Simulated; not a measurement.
# What PBE and CCSDT(Q) cost for GaP2H

GaP2H has 4 atoms, and is taken here with a charge of +1 and with spin multiplicity 2. A run at the CCSDT(Q)/cc-pVDZ level (68 basis functions) finished in 7.2 min, on 1 thread of an Arm Neoverse V1. Every run below took under ten minutes.

Neighbour distances: Ga–P 2.18 to 2.22 Å, P–H 1.43 Å. Single points, run with an electronic-structure code. Settings: cc-pVDZ (68 functions); unrestricted. Each one ran with 1 thread of an Arm Neoverse V1.

| Method | Energy (hartree) | Correlation energy (hartree) | Wall time | Notes |
| --- | --- | --- | --- | --- |
| LDA | −2602.21564 | – | 8.5 s |  |
| PBE | −2607.17918 | – | 13 s |  |
| r²SCAN | −2607.71913 | – | 48 s |  |
| HF | −2605.00491 | – | 13 s |  |
| B3LYP | −2607.86844 | – | 20 s |  |
| PBE0 | −2607.27607 | – | 20 s |  |
| ωB97M-V | −2607.63744 | – | 88 s |  |
| B2PLYP | −2607.10554 | – | 38 s | 24 frozen orbitals |
| MP2 | −2605.20979 | −0.20499 | 16 s | 24 frozen orbitals; density fitting; also forces |
| RPA@PBE | −2605.37749 | −0.42216 | 21 s | 24 frozen orbitals |
| CCSD(T) | −2605.26394 | −0.25903 | 67 s | 24 frozen orbitals |
| CCSDT(Q) | −2605.26729 | −0.26237 | 7.2 min | 24 frozen orbitals |

No ratio to PBE is drawn for the higher levels, because of different settings or searches for a lower state. ⟨S²⟩ of the unrestricted determinant reaches 1.76, against 0.75 for a pure spin state. CCSDT(Q) lies 3.35 millihartree below CCSD(T).

The CCSDT(Q) run was launched with `dft run in.yaml --threads 1 --pin off --events-out ev --progress --plain --max-ram 2393MiB`.

Times are wall-clock times, each measured once on a shared host, where other jobs can slow it. The times of the program are those of a development build of December 2026. Unless noted, its times include a search for a lower state from other starts. The results hold for the settings shown, and need not be converged.
